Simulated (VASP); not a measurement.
# NbVRe: results and run times by method

The system is a crystal of composition NbVRe. A run at the r²SCAN level (3 atoms, 14×14×14 k mesh) finished in 20 min in VASP, with 1 MPI rank on an Intel Xeon.

Cell: 3 atoms, space group Fmm2, edges of 2.756, 2.756 and 6.760 Å, angles of 97.6°, 97.6° and 110.7°, 15.57 Å³ per atom. Single points with forces and stress, computed with VASP 6.6.1. Settings: a 14×14×14 k mesh; no spin polarisation. Each run used 1 MPI rank on an Intel Xeon.
- LDA (plane waves to 600 eV with PAW (Nb_sv, Re, V_sv)): 7.4 min; no gap, pressure −14.3 GPa, largest force 0.196 eV/Å
- r²SCAN (plane waves to 660 eV with PAW (Nb_sv, Re, V_sv); also fields on a grid): 20 min; no gap, pressure −5.4 GPa, largest force 0.178 eV/Å

No ratio is drawn from the two times, since the runs differ in settings. The time of r²SCAN includes a first step with PBE, which took 5.7 min.

Each step of the r²SCAN run was launched with `mpirun -np 1 vasp_std > vasp.out`.

Times are wall-clock times, each measured once on a host shared with other jobs, which makes it rough. The results hold for the settings shown, and need not be converged.
